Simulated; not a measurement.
# How long does ωB97X-V take for C3H8BGa?

C3H8BGa has 13 atoms, and is taken here with a charge of −1 and with spin multiplicity 2. A run at the ωB97X-V/cc-pVTZ-DK level (275 basis functions) took 63 s, on 4 threads of an Arm Neoverse V1. Every run below took under five minutes.

Neighbour distances include: Ga–C 1.97 Å, Ga–B 2.03 Å, C–C 1.51 Å, B–C 1.55 Å. Single points, computed with an electronic-structure code. Settings: unrestricted. Hardware for each run: 4 threads of an Arm Neoverse V1.
- PBE-D3(BJ)-ATM (x2c-TZVPPall, 284 functions; scalar-relativistic; also forces): 17 s; energy −2087.41519 hartree
- ωB97X-V (cc-pVTZ-DK, 275 functions): 63 s; energy −2087.67953 hartree

No ratio is drawn from the two times, since the runs differ in settings.

The ωB97X-V/cc-pVTZ-DK run was launched with `dft run in.yaml --threads 4 --pin off --events-out ev --progress --plain --max-ram 10444MiB`.

Times are wall-clock times, each measured once on a host shared with other jobs, which makes it rough. The program was a development build of December 2026, and later builds may differ in speed. Unless noted, its times include a search for a lower state from other starts. Results belong to these settings; their convergence is not shown here.
